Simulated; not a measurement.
# How long does PBE0 take for CH4BN?

CH4BN (SMILES CB=N) has 7 atoms, and is taken here as neutral and with spin multiplicity 3, which need not be its ground state. A run at the PBE0/def2-TZVPD level (147 basis functions) finished in 76 s, on 2 threads of an Intel Xeon at 2.5 GHz (Skylake/Cascade Lake). Every run below took under five minutes.

Neighbour distances: B–N 1.24 Å, B–C 1.53 Å, N–H 0.99 Å, C–H 1.09 Å. Single point, computed with an electronic-structure code. Settings: def2-TZVPD (147 functions); unrestricted. PBE0 took 76 s on 2 threads of an Intel Xeon at 2.5 GHz (Skylake/Cascade Lake). Result: energy −119.79230 hartree.

Another geometry was used too. Neighbour distances: B–N 1.24 Å, B–C 1.54 Å, N–H 0.99 Å, C–H 1.09 Å. Single point, computed with an electronic-structure code. Settings: def2-SVP (62 functions); unrestricted; no search from other starts. r²SCAN-D4 took 11 s on 2 threads of an Intel Xeon at 2.5 GHz (Skylake/Cascade Lake). Result: energy −119.73246 hartree.

The PBE0/def2-TZVPD run was launched with `dft run input.yaml --threads 2 --pin off --max-ram 4350MiB --events-out events.jsonl --progress --plain --runs-dir runs`.

Times are wall-clock times, each measured once on a host shared with other jobs, which makes it rough. The program was a development build of December 2026, and later builds may differ in speed. Unless noted, its times include a search for a lower state from other starts. The results hold for the settings shown, and need not be converged.
